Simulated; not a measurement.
# InH3Cl at 3 levels of theory: results, times and hardware

InH3Cl has 5 atoms, and is taken here with a charge of −1 and with spin multiplicity 3, which need not be its ground state. A run at the PBE0-D4/def2-TZVPD level (129 basis functions) finished in 6.0 s, on 4 threads of an Intel Xeon Platinum 8259CL (Cascade Lake). Every run below took under ten seconds.

Neighbour distances: In–Cl 2.50 Å, In–H 1.76 Å. Single points, run with an electronic-structure code. Settings: def2-TZVPD (129 functions); unrestricted; no search from other starts; core potential. Each run used 4 threads of an Intel Xeon Platinum 8259CL (Cascade Lake).
- PBE-D4 (started from an earlier run): 3.2 s; energy −651.87077 hartree
- r²SCAN-D4 (started from an earlier run): 6.5 s; energy −652.09439 hartree
- PBE0-D4: 6.0 s; energy −651.89509 hartree

No ratio to PBE-D4 is drawn for r²SCAN-D4 or PBE0-D4, because of different settings or a start from an earlier run. The highest filled level lies above zero in at least one run, where the extra charge is then held only by the finite basis.

The PBE0-D4 run was launched with `dft run in.yaml --threads 4 --pin off --events-out ev --progress --plain --max-ram 3916MiB`.

Each time is the wall time of a single run on a shared host, where other jobs can slow it. The program was a development build of December 2026, and later builds may differ in speed. Results belong to these settings; their convergence is not shown here.
